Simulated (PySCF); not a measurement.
# C2HF2N: results and run times by method

C2HF2N (SMILES [C-]#[N+]C(F)F) has 6 atoms, and is taken here as neutral and with spin multiplicity 1. An NMR calculation at the PBE0/pcSseg-2 level (194 basis functions) needed 21 s in PySCF, on 1 thread of an Arm Neoverse N1. Every run below took under a minute.

Neighbour distances: C–F 1.34 Å, C–N 1.17 to 1.40 Å, C–H 1.09 Å. NMR calculations, computed with PySCF 2.14.0 (with in-house routines). Settings: pcSseg-2 (194 functions); density fitting. Hardware for each run: 1 thread of an Arm Neoverse N1.

| Method | Mean C shielding (ppm) | Mean H shielding (ppm) | HOMO–LUMO gap (eV) | Wall time | Notes |
| --- | --- | --- | --- | --- | --- |
| KT3 | 45.1 | 25.16 | 6.54 | 25 s |  |
| B97-2 | 37.4 | 25.37 | 8.68 | 19 s |  |
| PBE0 | 34.7 | 25.27 | 9.02 | 21 s | also field gradients |
| ωB97X-D | 34.8 | 25.44 | 12.92 | 24 s |  |

With matching settings and hardware, ωB97X-D took about as long as KT3. No ratio to KT3 is drawn for PBE0, since the runs differ in settings.

Each time is the wall time of a single run on a host shared with other jobs, which makes it rough. Results belong to these settings; their convergence is not shown here.
